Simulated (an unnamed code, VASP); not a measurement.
# What r²SCAN cost for BaZnCl4

The system is a crystal of composition BaZnCl4. A relaxation of cell and atoms at the r²SCAN+rVV10 level (6 atoms, 6×6×6 k mesh) took 5.5 min in the unnamed code, on 2 threads of an AMD EPYC (Zen 3).

Starting cell: 6 atoms, space group I-4, edges of 5.971 Å, angles of 100.2°, 100.2° and 130.3°, 24.55 Å³ per atom. Relaxation of cell and atoms, run with the unnamed code. Settings: plane waves to 500 eV with PAW; a 6×6×6 k mesh; no spin polarisation. r²SCAN+rVV10 took 5.5 min on 2 threads of an AMD EPYC (Zen 3). Result: relaxed volume 24.80 Å³/atom, gap 4.94 eV.

The cell is the same as at the start above. Single point with forces and stress, run with VASP 6.6.1. Settings: plane waves to 500 eV with PAW (Ba_sv, Cl, Zn); a 6×6×6 k mesh; no spin polarisation; PBEsol with 1 MPI rank on an AMD EPYC (Zen 5). Result: gap 4.55 eV, pressure 0.3 GPa, largest force 0.015 eV/Å.

The r²SCAN+rVV10 run was launched with `dft run input.yaml --threads 2 --pin off --max-ram 2211MiB --backend cpu --events-out ev --progress --plain --runs-dir out`.

Times are wall-clock times, each measured once on a shared host, where other jobs can slow it. The times of the unnamed code are those of a development build of December 2026. Gaps are read on the k mesh, which can miss the band edges. Results belong to these settings; their convergence is not shown here.
